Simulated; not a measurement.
MoH2SO2F2 at 2 levels of theory: results, times and hardware

MoH2SO2F2 has 8 atoms, and is taken here with a charge of +1 and with spin multiplicity 2. A run at the ωB97X/cc-pVTZ-DK level (259 basis functions) took 1.8 min, on 4 threads of an Arm Neoverse V1. Every run below took under five minutes.

Neighbour distances: Mo–S 2.08 Å, Mo–F 1.85 to 1.87 Å, Mo–O 1.85 to 1.89 Å, O–H 0.96 Å. Single point with forces, run with an electronic-structure code. Settings: def2-SVPD (169 functions); unrestricted; core potential. B3LYP5 took 33 s on 4 threads of an Arm Neoverse V1. Result: energy −816.94557 hartree.

Another geometry was used too. Neighbour distances: Mo–S 2.10 Å, Mo–F 1.82 to 1.97 Å, Mo–O 1.85 to 1.88 Å, O–H 0.91 to 0.98 Å. The geometry need not be a minimum. Single point with forces, run with an electronic-structure code. Settings: cc-pVTZ-DK (259 functions); unrestricted. ωB97X took 1.8 min on 4 threads of an Arm Neoverse V1. Result: energy −4799.20279 hartree.

The ωB97X/cc-pVTZ-DK run was launched with:
    dft run in.yaml --threads 4 --pin off --events-out ev --progress --plain --max-ram 11315MiB

Times are wall-clock times, each measured once on a host shared with other jobs, which makes it rough. The times of the program are those of a development build of December 2026. Unless noted, its times include a search for a lower state from other starts. Results belong to these settings; their convergence is not shown here.
